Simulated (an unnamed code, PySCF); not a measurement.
# What PBE and CCSD(T) cost for C4H8O

C4H8O (SMILES OCC1CC1) has 13 atoms, and is taken here as neutral and with spin multiplicity 1. A run at the CCSD(T)/def2-TZVPP level (267 basis functions) needed 3.4 min in the unnamed code, on 4 threads of an Arm Neoverse V1.

Neighbour distances: C–O 1.41 Å, C–C 1.50 Å, O–H 0.96 Å, C–H 1.08 to 1.10 Å. Single points, computed with the unnamed code. Each run used 4 threads of an Arm Neoverse V1.

| Method | Basis | Energy (hartree) | Correlation energy (hartree) | HOMO–LUMO gap (eV) | Dipole (D) | Wall time | Notes |
| --- | --- | --- | --- | --- | --- | --- | --- |
| PBE-D4 | def2-TZVPP (267 functions) | −232.22836 | – | 6.46 | 1.65 | 2.8 s | also forces |
| r²SCAN-D4 | def2-TZVPP (267 functions) | −232.38441 | – | 7.53 | 1.71 | 5.5 s | also forces |
| PBE0-D4 | def2-TZVPP (267 functions) | −232.25391 | – | 8.96 | – | 2.9 s |  |
| ωB97M-V | def2-TZVPP (267 functions) | −232.41075 | – | 12.80 | 1.75 | 12 s | also forces |
| ωB97X-V | def2-TZVPP (267 functions) | −232.45162 | – | 13.33 | – | 8.0 s |  |
| B2PLYP | def2-TZVPP (267 functions) | −232.31798 | – | – | – | 6.0 s | 5 frozen orbitals |
| MP2 | def2-QZVPP (525 functions) | −232.03793 | −0.98413 | – | – | 28 s | 5 frozen orbitals |
| CCSD(T) | def2-TZVPP (267 functions) | −232.04161 | −0.99864 | – | – | 3.4 min | 5 frozen orbitals |

On like hardware and at like settings, r²SCAN-D4/def2-TZVPP took about 2.0 times as long as PBE-D4/def2-TZVPP, and ωB97M-V/def2-TZVPP about 4.2 times. No ratio to PBE-D4/def2-TZVPP is drawn for the other higher levels, since the runs differ in settings.

Neighbour distances: C–O 1.41 Å, C–C 1.50 Å, O–H 0.96 Å, C–H 1.08 to 1.10 Å. NMR calculations, computed with PySCF 2.14.0 (with in-house routines). Settings: pcSseg-2 (292 functions); density fitting. Each one ran with 1 thread of an Arm Neoverse V1.

| Method | Mean C shielding (ppm) | Mean H shielding (ppm) | HOMO–LUMO gap (eV) |
| --- | --- | --- | --- |
| KT3 | 158.4 | 30.48 | 6.08 |
| B97-2 | 160.5 | 30.50 | 8.19 |

The CCSD(T)/def2-TZVPP run was launched with `dft run in.yaml --threads 4 --pin off --events-out ev --progress --plain --max-ram 10444MiB`.

Each time is the wall time of a single run on a host shared with other jobs, which makes it rough. The unnamed code was a development build of December 2026, and later builds may differ in speed. Unless noted, its times include a search for a lower state from other starts. The results hold for the settings shown, and need not be converged.
